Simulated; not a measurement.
How long does PBE0 take for Be2H2Br2?

Be2H2Br2 has 6 atoms, and is taken here as neutral and with spin multiplicity 3, which need not be its ground state. A run at the PBE0-D4/def2-TZVP level (146 basis functions) took 10 s, on 4 threads of an Intel Xeon at 2.5 GHz.

Neighbour distances: Be–Br 2.18 Å, Be–H 1.33 Å. Single points, computed with an electronic-structure code. Settings: def2-TZVP (146 functions); unrestricted; no search from other starts. Hardware for each run: 4 threads of an Intel Xeon at 2.5 GHz.

Method     Energy (hartree)  Wall time  Notes
PBE-D4     −5178.09999       8.5 s      started from an earlier run
r²SCAN-D4  −5178.88636       8.5 s      started from an earlier run
PBE0-D4    −5178.28142       10 s

No ratio to PBE-D4 is drawn for r²SCAN-D4 or PBE0-D4, because of different settings or a start from an earlier run.

The PBE0-D4 run was launched with:
    dft run in.yaml --threads 4 --pin off --events-out ev --progress --plain --max-ram 3916MiB

Times are wall-clock times, each measured once on a shared host, where other jobs can slow it. The program was a development build of December 2026, and later builds may differ in speed. Results belong to these settings; their convergence is not shown here.
